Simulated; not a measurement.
Mg11MnS11Br2 at 7 levels of theory: results, times and hardware

Mg11MnS11Br2 has 25 atoms, and is taken here as neutral and with spin multiplicity 4, which need not be its ground state. A run at the B2PLYP/def2-SVP level (491 basis functions) needed 45 s, on one NVIDIA H100 GPU and 2 threads of an AMD EPYC 7R13 (Zen 3), building on an earlier run.

Neighbour distances include: Mg–Br 2.51 to 2.64 Å, Mn–S 2.34 to 2.44 Å, Mg–Mn 2.68 to 3.38 Å, Mg–S 2.29 to 2.79 Å. Single points, run with an electronic-structure code. Settings: unrestricted; no search from other starts. Hardware for each run: one NVIDIA H100 GPU and 2 threads of an AMD EPYC 7R13 (Zen 3).

Method        Basis                     Energy (hartree)  Wall time  Notes
PBE-D4        def2-SVP (491 functions)  −12874.86279      22 s       density fitting; started from an earlier run
r²SCAN-D4     def2-SVP (491 functions)  −12878.54356      29 s       density fitting; started from an earlier run
HF            STO-3G (252 functions)    −12721.86263      22 s
CAM-B3LYP-D4  def2-SVP (491 functions)  −12879.46485      37 s       density fitting; started from an earlier run
HSE06-D4      def2-SVP (491 functions)  −12875.49497      26 s       density fitting; started from an earlier run
PBE0-D4       def2-SVP (491 functions)  −12875.63464      29 s       density fitting; started from an earlier run
B2PLYP        def2-SVP (491 functions)  −12875.18652      45 s       89 frozen orbitals; density fitting; started from an earlier run

No ratio to PBE-D4/def2-SVP is drawn for the higher levels, because of a start from an earlier run. ⟨S²⟩ of the unrestricted determinant reaches 4.76, against 3.75 for a pure spin state. A busy host probably lengthened these runs.

The B2PLYP/def2-SVP run was launched with:
    dft run in.yaml --threads 2 --pin off --events-out ev --progress --plain --max-ram 32768MiB --backend cuda --devices 0, --max-vram 18GiB

Each time is the wall time of a single run on a shared host, where other jobs can slow it. Other jobs may have used the GPU too. The program was a development build of December 2026, and later builds may differ in speed. The results hold for the settings shown, and need not be converged.
